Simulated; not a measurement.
# The cost of calculations on C3H7BOZn

C3H7BOZn has 13 atoms, and is taken here with a charge of +1 and with spin multiplicity 2. A run at the CCSD(T)/def2-TZVPP level (317 basis functions) finished in 28 s, on one NVIDIA H100 GPU and 2 threads of an AMD EPYC 7R13 (Zen 3). Every run below took under a minute.

Neighbour distances include: Zn–C 1.97 to 2.00 Å, Zn–B 2.45 Å, B–O 1.37 Å, C–C 1.56 Å. Single points, run with an electronic-structure code. Settings: unrestricted. Each run used one NVIDIA H100 GPU and 2 threads of an AMD EPYC 7R13 (Zen 3).

| Method | Basis | Energy (hartree) | Correlation energy (hartree) | Wall time | Notes |
| --- | --- | --- | --- | --- | --- |
| PBE-D4 | def2-TZVPP (317 functions) | −1997.27623 | – | 6.0 s |  |
| r²SCAN-D4 | def2-TZVPP (317 functions) | −1997.68073 | – | 6.0 s |  |
| B3LYP-D4 | def2-TZVPP (317 functions) | −1997.88651 | – | 7.0 s |  |
| PBE0-D4 | def2-TZVPP (317 functions) | −1997.31141 | – | 6.5 s |  |
| ωB97M-V | def2-TZVPP (317 functions) | −1997.61219 | – | 9.5 s |  |
| B2PLYP | def2-TZVPP (317 functions) | −1997.34253 | – | 8.0 s | 14 frozen orbitals |
| MP2 | def2-QZVPP (595 functions) | −1996.31463 | −1.40825 | 8.5 s | 14 frozen orbitals |
| CCSD(T) | def2-TZVPP (317 functions) | −1996.22474 | −1.36921 | 28 s | 14 frozen orbitals |

No ratio to PBE-D4/def2-TZVPP is drawn for the higher levels, because of different settings or searches for a lower state. ⟨S²⟩ of the unrestricted determinant reaches 0.94, against 0.75 for a pure spin state.

The CCSD(T)/def2-TZVPP run was launched with `dft run in.yaml --threads 2 --pin off --events-out ev --progress --plain --max-ram 32768MiB --backend cuda --devices 0, --max-vram 18GiB`.

Times are wall-clock times, each measured once on a shared host, where other jobs can slow it. Other jobs may have used the GPU too. The times of the program are those of a development build of December 2026. Unless noted, its times include a search for a lower state from other starts. Results belong to these settings; their convergence is not shown here.
